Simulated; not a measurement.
# Timings for Y3ScO6: PBEsol and r²SCAN

The system is a periodic cell of composition Y3ScO6. A run at the r²SCAN level (80 atoms, 1×1×1 shifted k mesh) took 7.2 s, on one NVIDIA H100 GPU and 4 threads of an AMD EPYC 7R13 (Zen 3). Every run below took under a minute.

Cell: 80 atoms, space group Ibca, edges of 10.360 Å, angles of 90°, 13.90 Å³ per atom. Single point with forces, populations and analysis of states, computed with an electronic-structure code. Settings: plane waves to 500 eV with PAW; a 1×1×1 shifted k mesh; no spin polarisation; symmetry off. r²SCAN took 7.2 s on one NVIDIA H100 GPU and 4 threads of an AMD EPYC 7R13 (Zen 3). Result: gap 5.03 eV, largest force 0.086 eV/Å.

Starting cell: 80 atoms, edges of 10.355 Å, angles of 90°, 13.88 Å³ per atom. Relaxation of the atoms and part of the cell, computed with an electronic-structure code. Further output: populations. Settings: plane waves to 420 eV with PAW; a 1×1×1 shifted k mesh; no spin polarisation; symmetry off. PBEsol took 11 s on one NVIDIA H100 GPU and 4 threads of an AMD EPYC 7R13 (Zen 3). Result: relaxed volume 13.90 Å³/atom, gap 4.44 eV.

The r²SCAN run was launched with `dft run in.yaml --threads 4 --pin off --max-ram 42750MiB --runs-dir r --events-out ev --progress --plain --backend cuda --devices 0, --max-vram 37GiB`.

Each time is the wall time of a single run on a host shared with other jobs, which makes it rough. Other jobs may have used the GPU too. The times of the program are those of a development build of December 2026. Gaps are read on the k mesh, which can miss the band edges. Results belong to these settings; their convergence is not shown here.
